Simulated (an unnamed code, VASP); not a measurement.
# Ta8O19: results and run times by method

The system is a supercell of composition Ta8O19 with a charge of +2 per cell. A run at the HSE06 level (27 atoms, 1×1×1 shifted k mesh) finished in 15 s in the unnamed code, on one NVIDIA H100 GPU and 2 threads of an AMD EPYC 7R13 (Zen 3), building on an earlier run.

Cell: 27 atoms, edges of 12.505, 6.727 and 13.272 Å, angles of 68.6°, 30.1° and 81.3°, 18.07 Å³ per atom. Single points with forces, run with the unnamed code. Settings: a 1×1×1 shifted k mesh; no spin polarisation. Each run used one NVIDIA H100 GPU and 2 threads of an AMD EPYC 7R13 (Zen 3).

| Method | Basis | Gap (eV) | Largest force (eV/Å) | Wall time | Notes |
| --- | --- | --- | --- | --- | --- |
| PBEsol | PAW (an earlier set), 550 eV | 3.22 | 0.028 | 7.2 s |  |
| r²SCAN | PAW (an earlier set), 500 eV | 3.69 | 0.153 | 12 s |  |
| HSE06 | PAW (an earlier set), 420 eV | 4.75 | 0.308 | 15 s | started from an earlier run; also populations and analysis of states |

No ratio to PBEsol is drawn for r²SCAN or HSE06, since the runs differ in settings.

The cell is the same as above. Single points with forces and stress, computed with VASP 6.6.1. Settings: a 1×1×1 shifted k mesh; no spin polarisation; symmetry off.

| Method | Basis | Largest force (eV/Å) | Hardware | Notes |
| --- | --- | --- | --- | --- |
| LDA | PAW (O, Ta_pv), 520 eV | 0.180 | 1 MPI rank, Intel Xeon (Emerald Rapids) | also fields on a grid |
| r²SCAN | PAW (O, Ta_pv), 580 eV | 0.136 | 1 MPI rank, AMD EPYC (Zen 5) | also fields on a grid |
| HSE06 | PAW (O, Ta_pv), 520 eV | 0.173 | 1 MPI rank, AMD EPYC (Zen 5) | PRECFOCK = Fast |

Each step of the HSE06 (VASP) run was launched with `mpirun -np 1 vasp_std > vasp.out`.

Times are wall-clock times, each measured once on a shared host, where other jobs can slow it. Other jobs may have used the GPU too. The times of the unnamed code are those of a development build of December 2026. Gaps lie between the cell's highest filled and lowest empty level on the k mesh. The 1×1×1 mesh is coarse, and a denser one would cost more. Results belong to these settings; their convergence is not shown here.
